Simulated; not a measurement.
# How long does CCSD(T) take for InGeSi2H?

InGeSi2H (SMILES [SiH]1=[Ge]2[In+][Si-]12) has 5 atoms, and is taken here as neutral and with spin multiplicity 1. A run at the CCSD(T)/def2-SVP level (99 basis functions) finished in 12 s, on 1 thread of an Intel Xeon 6975P-C (Granite Rapids).

Neighbour distances include: In–Ge 3.02 Å, In–Si 2.86 Å, Ge–Si 2.29 to 2.72 Å, Si–Si 2.20 Å. Single points, run with an electronic-structure code. Settings: core potential. Each one ran with 1 thread of an Intel Xeon 6975P-C (Granite Rapids).
- PBE0 (def2-TZVPD, 205 functions; also forces): 13 s; energy −2846.23464 hartree, HOMO–LUMO gap 3.19 eV, dipole 1.34 D
- MP2 (def2-TZVPP, 196 functions; 23 frozen orbitals): 14 s; energy −2843.74656 hartree, correlation energy −0.74260 hartree
- CCSD(T) (def2-SVP, 99 functions; 23 frozen orbitals): 12 s; energy −2843.06106 hartree, correlation energy −0.52461 hartree

No ratio to PBE0/def2-TZVPD is drawn for MP2/def2-TZVPP or CCSD(T)/def2-SVP, since the runs differ in settings.

Another geometry was used too. Neighbour distances include: In–Ge 2.87 Å, In–Si 2.81 Å, Ge–Si 2.26 to 2.67 Å, Si–Si 2.25 Å. Single point, run with an electronic-structure code. Settings: def2-SVP (99 functions); no search from other starts; core potential. r²SCAN-D4 took 1.9 s on 1 thread of an Intel Xeon 6975P-C (Granite Rapids). Result: energy −2846.28914 hartree, HOMO–LUMO gap 2.09 eV.

The CCSD(T)/def2-SVP run was launched with `dft run input.yaml --threads 1 --pin off --max-ram 2610MiB --events-out events.jsonl --progress --plain --runs-dir runs`.

Times are wall-clock times, each measured once on a shared host, where other jobs can slow it. The times of the program are those of a development build of December 2026. Unless noted, its times include a search for a lower state from other starts. Results belong to these settings; their convergence is not shown here.
